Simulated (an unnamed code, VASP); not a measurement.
# How long does r²SCAN take for KYSe2?

The system is a crystal of composition KYSe2. A relaxation of cell and atoms at the r²SCAN+rVV10 level (8 atoms, 6×4×4 k mesh) finished in 2.5 min in the unnamed code, on 2 threads of an AMD EPYC 7R13 (Zen 3).

Starting cell: 8 atoms, space group Pmmn, edges of 4.103, 5.956 and 9.179 Å, angles of 90°, 28.04 Å³ per atom. Relaxation of cell and atoms, computed with the unnamed code. Further output: fields on a grid. Settings: plane waves to 500 eV with PAW; a 6×4×4 k mesh; no spin polarisation. r²SCAN+rVV10 took 2.5 min on 2 threads of an AMD EPYC 7R13 (Zen 3). Result: relaxed volume 28.49 Å³/atom, gap 2.24 eV.

The cell is the same as at the start above. Single point with forces and stress, run with VASP 6.6.1. Settings: plane waves to 520 eV with PAW (K_sv, Se, Y_sv); a 6×4×2 k mesh; no spin polarisation; PBEsol. Result: gap 1.75 eV, pressure 0.1 GPa.

The r²SCAN+rVV10 run was launched with `dft run input.yaml --threads 2 --pin off --max-ram 29491MiB --backend cpu --events-out ev --progress --plain --runs-dir out`.

Times are wall-clock times, each measured once on a host shared with other jobs, which makes it rough. The unnamed code was a development build of December 2026, and later builds may differ in speed. Gaps are read on the k mesh, which can miss the band edges. Results belong to these settings; their convergence is not shown here.
